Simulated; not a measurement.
# The cost of calculations on CH4AgSSi

CH4AgSSi has 8 atoms, and is taken here as neutral and with spin multiplicity 2. A run at the r²SCAN-D4/def2-SVP level (101 basis functions) took 1.7 s, on 2 threads of an AMD EPYC 9B45 (Zen 5).

Neighbour distances include: Ag–S 2.65 Å, Ag–Si 2.91 Å, Ag–C 2.42 Å, Si–S 2.02 Å. Single points, computed with an electronic-structure code. Settings: unrestricted. Each one ran with 2 threads of an AMD EPYC 9B45 (Zen 5).

| Method | Basis | Energy (hartree) | Wall time | Notes |
| --- | --- | --- | --- | --- |
| r²SCAN-D4 | def2-SVP (101 functions) | −874.84638 | 1.7 s | no search from other starts; core potential |
| HF | STO-3G (54 functions) | −5865.07931 | 2.5 s |  |

No ratio is drawn from the two times, since the runs differ in settings.

The r²SCAN-D4/def2-SVP run was launched with `dft run input.yaml --threads 2 --pin off --max-ram 4350MiB --events-out events.jsonl --progress --plain --runs-dir runs`.

Each time is the wall time of a single run on a host shared with other jobs, which makes it rough. The times of the program are those of a development build of December 2026. Unless noted, its times include a search for a lower state from other starts. Results belong to these settings; their convergence is not shown here.
